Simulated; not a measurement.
# What PBE and MP2 cost for NiSi2

NiSi2 has 3 atoms, and is taken here as neutral and with spin multiplicity 1. A run at the MP2/def2-TZVP level (119 basis functions) finished in 5.0 s, on 4 threads of an Arm Neoverse V1, building on an earlier run.

Neighbour distances: Ni–Si 2.12 Å, Si–Si 2.17 Å. Single points, run with an electronic-structure code. Settings: no search from other starts. Each one ran with 4 threads of an Arm Neoverse V1.

| Method | Basis | Energy (hartree) | Correlation energy (hartree) | HOMO–LUMO gap (eV) | Wall time | Notes |
| --- | --- | --- | --- | --- | --- | --- |
| PBE-D4 | def2-TZVP (119 functions) | −2086.76106 | – | – | 2.3 s | started from an earlier run |
| revPBE-D4 | def2-TZVP (119 functions) | −2087.07807 | – | – | 3.2 s | started from an earlier run |
| B97M-V | def2-TZVP (119 functions) | −2086.78127 | – | – | 4.8 s | started from an earlier run |
| r²SCAN-D4 | def2-TZVP (119 functions) | −2087.19215 | – | – | 5.5 s | started from an earlier run |
| HF | def2-TZVP (119 functions) | −2084.47838 | – | 7.52 | 2.4 s | started from an earlier run |
| B3LYP-D4 | 6-31G (53 functions) | −2086.93485 | – | 1.49 | 1.2 s |  |
| r²SCAN0-D4 | def2-TZVP (119 functions) | −2087.08820 | – | 1.68 | 7.0 s | started from an earlier run |
| ωB97X-V | def2-TZVP (119 functions) | −2086.96042 | – | 5.59 | 11 s | started from an earlier run |
| MP2 | def2-TZVP (119 functions) | −2085.39912 | −0.92072 | – | 5.0 s | 15 frozen orbitals; started from an earlier run |

No ratio to PBE-D4/def2-TZVP is drawn for the higher levels, because of different settings or a start from an earlier run.

The MP2/def2-TZVP run was launched with `dft run in.yaml --threads 4 --pin off --events-out ev --progress --plain --max-ram 3916MiB`.

Times are wall-clock times, each measured once on a host shared with other jobs, which makes it rough. The times of the program are those of a development build of December 2026. Results belong to these settings; their convergence is not shown here.
